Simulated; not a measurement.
The cost of calculations on C4H8OS3

C4H8OS3 (SMILES CS(=O)C1CSCS1) has 16 atoms, and is taken here as neutral and with spin multiplicity 1. A run at the CCSD(T)/def2-SVP level (164 basis functions) took 64 s, on 4 threads of an Arm Neoverse V1. Every run below took under five minutes.

Neighbour distances: S–O 1.51 Å, C–S 1.81 to 1.87 Å, C–C 1.53 Å, C–H 1.10 to 1.11 Å. Single points, computed with an electronic-structure code. Hardware for each run: 4 threads of an Arm Neoverse V1.

Method   Basis                       Energy (hartree)  Correlation energy (hartree)  Wall time  Notes
MP2      def2-TZVPP (393 functions)  −1425.11243       −1.45831                      18 s       20 frozen orbitals
CCSD(T)  def2-SVP (164 functions)    −1424.20538       −1.26750                      64 s       20 frozen orbitals

No cost ratio is given, since the runs differ in settings.

Another geometry was used too. Neighbour distances: S–O 1.46 Å, C–S 1.80 to 1.90 Å, C–C 1.51 Å, C–H 1.08 to 1.10 Å. Single point, run with an electronic-structure code. Settings: def2-SVP (164 functions); no search from other starts. r²SCAN-D4 took 2.9 s on 4 threads of an Arm Neoverse V1. Result: energy −1426.22633 hartree.

The CCSD(T)/def2-SVP run was launched with:
    dft run input.yaml --threads 4 --pin off --max-ram 7830MiB --events-out events.jsonl --progress --plain --runs-dir runs

Times are wall-clock times, each measured once on a host shared with other jobs, which makes it rough. The times of the program are those of a development build of December 2026. Unless noted, its times include a search for a lower state from other starts. Results belong to these settings; their convergence is not shown here.
